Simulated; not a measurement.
C2H7NO2 at 11 levels of theory: results, times and hardware

C2H7NO2 (SMILES NC(O)CO) has 12 atoms, and is taken here as neutral and with spin multiplicity 1. A run at the CCSD(T)/def2-TZVPP level (253 basis functions) took 3.3 min, on 4 threads of an Arm Neoverse V1. Every run below took under five minutes.

Neighbour distances include: C–O 1.42 Å, C–N 1.44 Å, C–C 1.52 Å, O–H 0.96 Å. Single points, run with an electronic-structure code. Each one ran with 4 threads of an Arm Neoverse V1.

Method      Basis                       Energy (hartree)  Correlation energy (hartree)  HOMO–LUMO gap (eV)  Dipole (D)  Wall time  Notes
LDA         def2-TZVPP (253 functions)  −283.47522        –                             5.37                –           1.2 s
BLYP-D4     def2-TZVPP (253 functions)  −285.66743        –                             5.27                –           2.1 s
B97M-V      def2-TZVPP (253 functions)  −285.68166        –                             6.12                –           9.0 s
r²SCAN-D4   def2-TZVPP (253 functions)  −285.58774        –                             6.41                1.53        4.7 s      also forces
HSE06-D4    def2-TZVPP (253 functions)  −285.41295        –                             7.11                –           2.9 s
PBE0-D4     def2-TZVPP (253 functions)  −285.42776        –                             7.89                –           2.6 s
r²SCAN0-D4  def2-TZVPP (253 functions)  −285.55113        –                             8.58                –           4.5 s
PBE-QIDH    def2-TZVPP (253 functions)  −285.38414        –                             –                   –           5.5 s      5 frozen orbitals
MP2         def2-QZVPP (495 functions)  −285.23004        −1.11936                      –                   –           25 s       5 frozen orbitals
RPA@PBE     def2-TZVPP (253 functions)  −285.68482        −1.64120                      –                   –           6.0 s      5 frozen orbitals
CCSD(T)     def2-TZVPP (253 functions)  −285.20928        −1.11208                      –                   –           3.3 min    5 frozen orbitals

On like hardware and at like settings, PBE-QIDH/def2-TZVPP took about 4.4 times as long as LDA/def2-TZVPP, RPA@PBE/def2-TZVPP about 4.8 times and CCSD(T)/def2-TZVPP about 160 times. No ratio to LDA/def2-TZVPP is drawn for r²SCAN-D4/def2-TZVPP or MP2/def2-QZVPP, since the runs differ in settings.

The CCSD(T)/def2-TZVPP run was launched with:
    dft run in.yaml --threads 4 --pin off --events-out ev --progress --plain --max-ram 10444MiB

Each time is the wall time of a single run on a host shared with other jobs, which makes it rough. The program was a development build of December 2026, and later builds may differ in speed. Unless noted, its times include a search for a lower state from other starts. The results hold for the settings shown, and need not be converged.
